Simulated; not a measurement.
# What r²SCAN and PBE0 cost for C2H3Cl3Si

C2H3Cl3Si (SMILES C=C[Si](Cl)(Cl)Cl) has 9 atoms, and is taken here as neutral and with spin multiplicity 3, which need not be its ground state. A run at the PBE0/def2-SVPD level (169 basis functions) finished in 11 s, on 2 threads of an Arm Neoverse V1. Every run below took under a minute.

Neighbour distances: Si–Cl 2.05 Å, Si–C 1.84 Å, C–C 1.34 Å, C–H 1.10 Å. Single point, computed with an electronic-structure code. Settings: def2-SVPD (169 functions); unrestricted. PBE0 took 11 s on 2 threads of an Arm Neoverse V1. Result: energy −1746.87586 hartree.

Another geometry was used too. Neighbour distances: Si–Cl 2.02 Å, Si–C 1.89 Å, C–C 1.33 Å, C–H 1.08 Å. Single point, run with an electronic-structure code. Settings: def2-SVP (115 functions); unrestricted; no search from other starts. r²SCAN-D4 took 6.0 s on 2 threads of an Arm Neoverse V1. Result: energy −1747.36475 hartree.

The PBE0/def2-SVPD run was launched with `dft run input.yaml --threads 2 --pin off --max-ram 5220MiB --events-out events.jsonl --progress --plain --runs-dir runs`.

Times are wall-clock times, each measured once on a shared host, where other jobs can slow it. The program was a development build of December 2026, and later builds may differ in speed. Unless noted, its times include a search for a lower state from other starts. The results hold for the settings shown, and need not be converged.
